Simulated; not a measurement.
What PBE and CCSD(T) cost for Rb2H

Rb2H has 3 atoms, and is taken here with a charge of +1 and with spin multiplicity 1. A run at the CCSD(T)/def2-TZVPP level (94 basis functions) needed 2.2 s, on 4 threads of an Intel Xeon at 2.5 GHz, building on an earlier run. Every run below took under ten seconds.

Neighbour distances: Rb–Rb 4.26 Å, Rb–H 2.61 Å. Single points, run with an electronic-structure code. Settings: core potential. Hardware for each run: 4 threads of an Intel Xeon at 2.5 GHz.

Method     Basis                      Energy (hartree)  Correlation energy (hartree)  HOMO–LUMO gap (eV)  Wall time  Notes
PBE-D4     def2-TZVP (72 functions)   −48.61756         –                             2.68                1.0 s      no search from other starts; started from an earlier run
r²SCAN-D4  def2-TZVP (72 functions)   −48.65292         –                             3.31                2.0 s      no search from other starts; started from an earlier run
PBE0-D4    def2-TZVP (72 functions)   −48.61959         –                             4.16                1.2 s
CCSD(T)    def2-TZVPP (94 functions)  −48.27994         −0.23766                      –                   2.2 s      no frozen orbitals; no search from other starts; started from an earlier run

No ratio to PBE-D4/def2-TZVP is drawn for r²SCAN-D4/def2-TZVP, PBE0-D4/def2-TZVP or CCSD(T)/def2-TZVPP, because of different settings or a start from an earlier run.

The CCSD(T)/def2-TZVPP run was launched with:
    dft run in.yaml --threads 4 --pin off --events-out ev --progress --plain --max-ram 3916MiB

Each time is the wall time of a single run on a shared host, where other jobs can slow it. The times of the program are those of a development build of December 2026. Unless noted, its times include a search for a lower state from other starts. The results hold for the settings shown, and need not be converged.
